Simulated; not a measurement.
# C6H7NO2: results and run times by method

C6H7NO2 (SMILES CN=C(O)C#CC(C)=O) has 16 atoms, and is taken here as neutral and with spin multiplicity 1. A run at the CCSD(T)/def2-SVP level (161 basis functions) needed 3.0 min, on 2 threads of an Intel Xeon at 2.5 GHz (Skylake/Cascade Lake). Every run below took under five minutes.

Neighbour distances include: C–O 1.21 to 1.35 Å, C–N 1.27 to 1.44 Å, C–C 1.22 to 1.51 Å, O–H 0.97 Å. Single points, run with an electronic-structure code. Each one ran with 2 threads of an Intel Xeon at 2.5 GHz (Skylake/Cascade Lake).

| Method | Basis | Energy (hartree) | Correlation energy (hartree) | Wall time | Notes |
| --- | --- | --- | --- | --- | --- |
| MP2 | def2-TZVPP (377 functions) | −437.16501 | −1.61703 | 49 s | 9 frozen orbitals |
| CCSD(T) | def2-SVP (161 functions) | −436.45798 | −1.41428 | 3.0 min | 9 frozen orbitals |

No cost ratio is given, since the runs differ in settings.

Another geometry was used too. Neighbour distances include: C–O 1.21 to 1.34 Å, C–N 1.27 to 1.43 Å, C–C 1.21 to 1.51 Å, O–H 0.97 Å. Single point, computed with an electronic-structure code. Settings: def2-SVP (161 functions); no search from other starts. r²SCAN-D4 took 6.9 s on 2 threads of an Intel Xeon at 2.5 GHz (Skylake/Cascade Lake). Result: energy −437.39808 hartree, HOMO–LUMO gap 3.28 eV.

The CCSD(T)/def2-SVP run was launched with `dft run input.yaml --threads 2 --pin off --max-ram 5220MiB --events-out events.jsonl --progress --plain --runs-dir runs`.

Each time is the wall time of a single run on a host shared with other jobs, which makes it rough. The times of the program are those of a development build of December 2026. Unless noted, its times include a search for a lower state from other starts. Results belong to these settings; their convergence is not shown here.
